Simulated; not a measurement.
# Timings for C4H6GeO4: PBE, CCSD(T) and more

C4H6GeO4 has 15 atoms, and is taken here as neutral and with spin multiplicity 1. A run at the CCSD(T)/def2-SVP level (174 basis functions) took 3.0 min, on 4 threads of an Arm Neoverse V1, building on an earlier run. Every run below took under five minutes.

Neighbour distances: Ge–O 2.02 to 2.25 Å, C–O 1.26 to 1.30 Å, C–C 1.50 Å, C–H 1.10 to 1.11 Å. Single points, run with an electronic-structure code. Settings: no search from other starts. Each run used 4 threads of an Arm Neoverse V1.

| Method | Basis | Energy (hartree) | Correlation energy (hartree) | HOMO–LUMO gap (eV) | Dipole (D) | Wall time | Notes |
| --- | --- | --- | --- | --- | --- | --- | --- |
| PBE-D4 | def2-TZVP (332 functions) | −2533.43610 | – | 4.56 | 1.56 | 9.5 s | started from an earlier run; also forces |
| r²SCAN-D4 | def2-TZVP (332 functions) | −2533.99905 | – | 5.04 | – | 14 s | started from an earlier run |
| HF | STO-3G (64 functions) | −2500.28133 | – | 13.93 | – | 0.55 s |  |
| BHLYP-D4 | def2-TZVP (332 functions) | −2533.97610 | – | 8.75 | – | 16 s | started from an earlier run |
| PBE0-D4 | def2-TZVP (332 functions) | −2533.47906 | – | 6.68 | – | 18 s | started from an earlier run |
| r²SCANh-D4 | def2-TZVP (332 functions) | −2533.95930 | – | 5.82 | – | 19 s | started from an earlier run |
| PBE-QIDH | def2-TZVP (332 functions) | −2533.05982 | – | – | – | 27 s | 17 frozen orbitals; started from an earlier run |
| MP2 | def2-TZVP (332 functions) | −2531.87009 | −1.80038 | – | – | 23 s | 17 frozen orbitals; started from an earlier run |
| RPA@PBE | def2-TZVP (332 functions) | −2532.71059 | −2.77699 | – | – | 25 s | 17 frozen orbitals; started from an earlier run |
| CCSD(T) | def2-SVP (174 functions) | −2530.82721 | −1.56582 | – | – | 3.0 min | 17 frozen orbitals; started from an earlier run |

No ratio to PBE-D4/def2-TZVP is drawn for the higher levels, since the runs differ in settings.

The CCSD(T)/def2-SVP run was launched with `dft run in.yaml --threads 4 --pin off --events-out ev --progress --plain --max-ram 4787MiB`.

Each time is the wall time of a single run on a shared host, where other jobs can slow it. The program was a development build of December 2026, and later builds may differ in speed. Results belong to these settings; their convergence is not shown here.
